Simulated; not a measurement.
# What PBE and MP2 cost for GaSiH4O4Cl

GaSiH4O4Cl has 11 atoms, and is taken here with a charge of +1 and with spin multiplicity 2. A run at the MP2/def2-QZVPP level (577 basis functions) needed 78 s, on one NVIDIA H100 GPU and 1 thread of an AMD EPYC 7R13 (Zen 3). Every run below took under five minutes.

Neighbour distances include: Ga–Cl 2.16 Å, Ga–Si 2.72 Å, Ga–O 1.86 to 2.13 Å, Si–O 1.62 to 1.72 Å. The geometry need not be a minimum. Single points, computed with an electronic-structure code. Settings: unrestricted. Hardware for each run: one NVIDIA H100 GPU and 1 thread of an AMD EPYC 7R13 (Zen 3).

| Method | Basis | Energy (hartree) | Correlation energy (hartree) | Wall time | Notes |
| --- | --- | --- | --- | --- | --- |
| PBE | def2-TZVP (270 functions) | −2977.00897 | – | 29 s |  |
| r²SCAN | def2-TZVP (270 functions) | −2977.74850 | – | 26 s |  |
| B3LYP | def2-TZVP (270 functions) | −2978.02005 | – | 28 s |  |
| PBE0 | def2-TZVP (270 functions) | −2977.09009 | – | 22 s |  |
| ωB97M-V | def2-TZVP (270 functions) | −2977.70264 | – | 36 s |  |
| B2PLYP | def2-TZVP (270 functions) | −2977.07572 | – | 29 s | 28 frozen orbitals |
| MP2 | def2-TZVPP (312 functions) | −2974.86012 | −1.26719 | 20 s | 28 frozen orbitals |
| MP2 | def2-QZVPP (577 functions) | −2975.04598 | −1.37577 | 78 s | 28 frozen orbitals |

No ratio to PBE/def2-TZVP is drawn for the higher levels, because of different settings or searches for a lower state.

The MP2/def2-QZVPP run was launched with `dft run in.yaml --threads 1 --pin off --events-out ev --progress --plain --max-ram 16896MiB --backend cuda --devices 0, --max-vram 18GiB`.

Each time is the wall time of a single run on a host shared with other jobs, which makes it rough. Other jobs may have used the GPU too. The program was a development build of December 2026, and later builds may differ in speed. Unless noted, its times include a search for a lower state from other starts. Results belong to these settings; their convergence is not shown here.
